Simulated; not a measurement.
# How long does PBE0 take for CO3Si?

CO3Si has 5 atoms, and is taken here as neutral and with spin multiplicity 3, which need not be its ground state. A run at the PBE0/def2-TZVPD level (200 basis functions) took 21 s, on 1 thread of an Arm Neoverse N1. Every run below took under a minute.

Neighbour distances: Si–O 1.71 Å, Si–C 2.16 Å, C–O 1.18 to 1.35 Å. Single points, computed with an electronic-structure code. Settings: unrestricted. Each run used 1 thread of an Arm Neoverse N1.

| Method | Basis | Energy (hartree) | Wall time | Notes |
| --- | --- | --- | --- | --- |
| r²SCAN-D4 | def2-SVP (74 functions) | −552.75085 | 5.7 s | no search from other starts |
| HF | STO-3G (29 functions) | −544.44131 | 1.1 s |  |

No ratio is drawn from the two times, since the runs differ in settings.

Another geometry was used too. Neighbour distances: Si–O 1.76 Å, Si–C 2.25 Å, C–O 1.19 to 1.40 Å. Single point, computed with an electronic-structure code. Settings: def2-TZVPD (200 functions); unrestricted. PBE0 took 21 s on 1 thread of an Arm Neoverse N1. Result: energy −552.92349 hartree.

The PBE0/def2-TZVPD run was launched with `dft run input.yaml --threads 1 --pin off --max-ram 2610MiB --events-out events.jsonl --progress --plain --runs-dir runs`.

Each time is the wall time of a single run on a host shared with other jobs, which makes it rough. The times of the program are those of a development build of December 2026. Unless noted, its times include a search for a lower state from other starts. Results belong to these settings; their convergence is not shown here.
